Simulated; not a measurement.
# Ta5SbN6: results and run times by method

The system is a crystal of composition Ta5SbN6. A relaxation of cell and atoms at the r²SCAN level (12 atoms, 6×6×6 k mesh) needed 95 s, on 2 threads of an Intel Xeon 6975P-C (Granite Rapids). Every run below took under five minutes.

Starting cell: 12 atoms, space group P-62m, edges of 5.301, 5.301 and 5.933 Å, angles of 90°, 90° and 120°, 12.03 Å³ per atom. Relaxation of cell and atoms, computed with an electronic-structure code. Settings: plane waves to 500 eV with PAW; a 6×6×6 k mesh; no spin polarisation. r²SCAN took 95 s on 2 threads of an Intel Xeon 6975P-C (Granite Rapids). Result: relaxed volume 11.76 Å³/atom, no gap.

Starting cell: 12 atoms, space group P-62m, edges of 5.286, 5.286 and 5.876 Å, angles of 90°, 90° and 120°, 11.85 Å³ per atom. Relaxation of cell and atoms, computed with an electronic-structure code. Settings: plane waves to 420 eV with PAW; a 6×6×6 k mesh; no spin polarisation. PBEsol took 95 s on 2 threads of an Intel Xeon Platinum 8259CL (Cascade Lake). Result: relaxed volume 11.62 Å³/atom, no gap.

The r²SCAN run was launched with `dft run input.yaml --threads 2 --pin off --max-ram 5120MiB --backend cpu --events-out ev --progress --plain --runs-dir out`.

Each time is the wall time of a single run on a host shared with other jobs, which makes it rough. The times of the program are those of a development build of December 2026. Results belong to these settings; their convergence is not shown here.
